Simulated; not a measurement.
# Timings for Ge11N16H: PBE and PBE0

The system is a supercell of composition Ge11N16H. A run at the PBE0 level (28 atoms, 1×1×1 shifted k mesh) took 60 s, on 8 threads of an AMD EPYC 7R43 (Zen 3), building on an earlier run. Every run below took under five minutes.

Cell: 28 atoms, edges of 8.131, 8.131 and 6.229 Å, angles of 90°, 90° and 120°, 12.74 Å³ per atom. Single points with forces, computed with an electronic-structure code. Settings: plane waves to 420 eV with PAW (an earlier set); a 1×1×1 shifted k mesh; spin-polarised; total moment held. Each run used 8 threads of an AMD EPYC 7R43 (Zen 3).
- PBE: 5.7 s; gap 0.13 eV, largest force 0.654 eV/Å, net moment 3.00 μB
- PBE0 (started from an earlier run): 60 s; gap 2.49 eV, largest force 1.178 eV/Å, net moment 1.00 μB

No cost ratio is given, since the runs differ in settings. The gap is 2.36 eV wider with PBE0 than with PBE. The forces show that the atoms are well away from equilibrium.

The PBE0 run was launched with `dft run input.yaml --threads 8 --pin off --max-ram 18841MiB --backend cpu --events-out ev --progress --plain --runs-dir out`.

Times are wall-clock times, each measured once on a host shared with other jobs, which makes it rough. The program was a development build of December 2026, and later builds may differ in speed. With spin, its times can include a search for a lower state. Gaps lie between the cell's highest filled and lowest empty level on the k mesh. The 1×1×1 mesh is coarse, and a denser one would cost more. Results belong to these settings; their convergence is not shown here.
